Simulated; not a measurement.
# CH7Si2Zn at 2 levels of theory: results, times and hardware

CH7Si2Zn has 11 atoms, and is taken here with a charge of +1 and with spin multiplicity 1. A run at the CCSD(T)/def2-SVP level (116 basis functions) finished in 13 s, on 2 threads of an Intel Xeon 6975P-C (Granite Rapids).

Neighbour distances include: Zn–Si 2.43 Å, Si–Si 2.51 Å, Si–C 1.85 to 1.89 Å, Zn–H 1.54 Å. Single points, computed with an electronic-structure code. Each one ran with 2 threads of an Intel Xeon 6975P-C (Granite Rapids).
- MP2 (def2-TZVPP, 277 functions; 16 frozen orbitals): 7.5 s; energy −2398.62680 hartree, correlation energy −1.24485 hartree
- CCSD(T) (def2-SVP, 116 functions; 16 frozen orbitals): 13 s; energy −2397.64131 hartree, correlation energy −0.75505 hartree

No ratio is drawn from the two times, since the runs differ in settings.

The CCSD(T)/def2-SVP run was launched with `dft run input.yaml --threads 2 --pin off --max-ram 4350MiB --events-out events.jsonl --progress --plain --runs-dir runs`.

Times are wall-clock times, each measured once on a shared host, where other jobs can slow it. The times of the program are those of a development build of December 2026. Unless noted, its times include a search for a lower state from other starts. The results hold for the settings shown, and need not be converged.
